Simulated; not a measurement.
# Timings for CH3AlF: PBE, CCSD(T) and more

CH3AlF has 6 atoms, and is taken here with a charge of +1 and with spin multiplicity 1. A run at the CCSD(T)/def2-TZVPP level (146 basis functions) took 13 s, on 2 threads of an Arm Neoverse V2. Every run below took under a minute.

Neighbour distances: Al–C 2.12 Å, C–F 1.65 Å, Al–H 1.57 Å, F–H 0.95 Å. Single points, computed with an electronic-structure code. Settings: def2-TZVPP (146 functions). Each one ran with 2 threads of an Arm Neoverse V2.
- PBE-D4: 1.1 s; energy −381.41416 hartree
- r²SCAN-D4: 2.4 s; energy −381.59859 hartree
- B3LYP-D4: 1.4 s; energy −381.73259 hartree
- PBE0-D4: 1.4 s; energy −381.43436 hartree, HOMO–LUMO gap 3.21 eV
- ωB97M-V: 5.5 s; energy −381.64038 hartree
- CCSD(T) (7 frozen orbitals): 13 s; energy −381.03144 hartree, correlation energy −0.49816 hartree

On like hardware and at like settings, r²SCAN-D4 took about 2.1 times as long as PBE-D4, ωB97M-V about 4.8 times and CCSD(T) about 11 times.

The CCSD(T) run was launched with `dft run in.yaml --threads 2 --pin off --events-out ev --progress --plain --max-ram 4352MiB`.

Times are wall-clock times, each measured once on a shared host, where other jobs can slow it. The program was a development build of December 2026, and later builds may differ in speed. Unless noted, its times include a search for a lower state from other starts. Results belong to these settings; their convergence is not shown here.
